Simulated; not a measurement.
C5H3ClFP: results and run times by method

C5H3ClFP (SMILES Fc1cc(Cl)ccp1) has 11 atoms, and is taken here as neutral and with spin multiplicity 1. A run at the r²SCAN-D4/def2-SVP level (135 basis functions) took 3.6 s, on 2 threads of an Arm Neoverse V2.

Neighbour distances include: C–Cl 1.73 Å, C–P 1.73 to 1.74 Å, C–F 1.35 Å, C–C 1.38 to 1.39 Å. Single points, computed with an electronic-structure code. Each one ran with 2 threads of an Arm Neoverse V2.

Method     Basis                     Energy (hartree)  HOMO–LUMO gap (eV)  Wall time  Notes
r²SCAN-D4  def2-SVP (135 functions)  −1093.04054       3.88                3.6 s      no search from other starts
HF         STO-3G (51 functions)     −1078.26867       –                   0.32 s

No ratio is drawn from the two times, since the runs differ in settings.

The r²SCAN-D4/def2-SVP run was launched with:
    dft run input.yaml --threads 2 --pin off --max-ram 5220MiB --events-out events.jsonl --progress --plain --runs-dir runs

Each time is the wall time of a single run on a shared host, where other jobs can slow it. The program was a development build of December 2026, and later builds may differ in speed. Unless noted, its times include a search for a lower state from other starts. The results hold for the settings shown, and need not be converged.
